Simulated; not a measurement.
# Ge18NH28: results and run times by method

Ge18NH28 has 47 atoms, and is taken here with a charge of −1 and with spin multiplicity 1. A run at the PBE0-D4/def2-TZVP level (1063 basis functions) finished in 18 s, on one NVIDIA H100 GPU and 11 threads of an AMD EPYC 7R13 (Zen 3). Every run below took under a minute.

Neighbour distances: Ge–Ge 2.42 to 2.44 Å, Ge–N 1.87 Å, Ge–H 1.54 to 1.56 Å, N–H 1.02 Å. Single points, run with an electronic-structure code. Settings: def2-TZVP (1063 functions); no search from other starts; density fitting. Each one ran with one NVIDIA H100 GPU and 11 threads of an AMD EPYC 7R13 (Zen 3).

| Method | Energy (hartree) | HOMO–LUMO gap (eV) | Wall time | Notes |
| --- | --- | --- | --- | --- |
| BLYP-D4 | −37459.13482 | 0.60 | 12 s | started from an earlier run |
| PBE-D4 | −37452.40630 | 0.65 | 12 s | started from an earlier run |
| PBE0-D4 | −37453.41012 | 1.97 | 18 s |  |

No ratio to PBE-D4 is drawn for PBE0-D4, since the runs differ in settings. The highest filled level lies above zero in at least one run, where the extra charge is then held only by the finite basis.

The PBE0-D4 run was launched with `dft run in.yaml --threads 11 --pin off --events-out ev --progress --plain --max-ram 174080MiB --backend cuda --devices 0, --max-vram 75GiB`.

Times are wall-clock times, each measured once on a shared host, where other jobs can slow it. The times of the program are those of a development build of December 2026. Results belong to these settings; their convergence is not shown here.
